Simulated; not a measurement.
# What PBE and r²SCAN cost for Sr2CuN2

The system is a periodic cell of composition Sr2CuN2. A run at the r²SCAN level (5 atoms, 8×8×8 k mesh) finished in 68 s, on 2 threads of an Intel Xeon at 2.5 GHz (Skylake/Cascade Lake). Every run below took under five minutes.

Cell: 5 atoms, edges of 3.826, 3.836 and 6.919 Å, angles of 106.1°, 106° and 90°, 18.69 Å³ per atom. Single points with forces, stress, Bader charges and fields on a grid, computed with an electronic-structure code. Settings: plane waves to 500 eV with PAW; an 8×8×8 k mesh; no spin polarisation. Each one ran with 2 threads of an Intel Xeon at 2.5 GHz (Skylake/Cascade Lake).
- PBE: 58 s; no gap, pressure −0.6 GPa, largest force 0.034 eV/Å
- r²SCAN: 68 s; no gap, pressure −2.3 GPa, largest force 0.331 eV/Å

No cost ratio is given, since the runs differ in settings.

The r²SCAN run was launched with `dft run input.yaml --threads 2 --pin off --max-ram 4096MiB --backend cpu --events-out ev --progress --plain --runs-dir out`.

Each time is the wall time of a single run on a host shared with other jobs, which makes it rough. The program was a development build of December 2026, and later builds may differ in speed. The results hold for the settings shown, and need not be converged.
